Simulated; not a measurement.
# KLiBaZnF6: results and run times by method

The system is a crystal of composition KLiBaZnF6. A run at the r²SCAN level (10 atoms, 6×6×6 k mesh) finished in 61 s, on 2 threads of an Arm Neoverse N1. Every run below took under five minutes.

Cell: 10 atoms, space group F-43m, edges of 5.807 Å, angles of 60°, 13.85 Å³ per atom. Single points with forces and stress, run with an electronic-structure code. Settings: no spin polarisation.

| Method | Basis | k mesh | Gap (eV) | Pressure (GPa) | Largest force (eV/Å) | Wall time | Hardware | Notes |
| --- | --- | --- | --- | --- | --- | --- | --- | --- |
| PBE | PAW, 500 eV | 6×6×6 | 5.59 | −0.5 | 0.001 | 56 s | 2 threads, Arm Neoverse N1 | also Bader charges and fields on a grid |
| PBEsol | PAW, 420 eV | 4×4×4 | 5.43 | −4.2 | 0.160 | 2.5 s | 2 threads, Arm Neoverse V2 |  |
| r²SCAN | PAW, 500 eV | 6×6×6 | 6.39 | −4.2 | 0.187 | 61 s | 2 threads, Arm Neoverse N1 | also Bader charges and fields on a grid |

No ratio to PBE is drawn for r²SCAN, since the runs differ in settings. From PBE to r²SCAN the gap goes from 5.59 to 6.39 eV.

The r²SCAN run was launched with `dft run input.yaml --threads 2 --pin off --max-ram 4096MiB --backend cpu --events-out ev --progress --plain --runs-dir out`.

Times are wall-clock times, each measured once on a shared host, where other jobs can slow it. The program was a development build of December 2026, and later builds may differ in speed. Gaps are read on the k mesh, which can miss the band edges. Results belong to these settings; their convergence is not shown here.
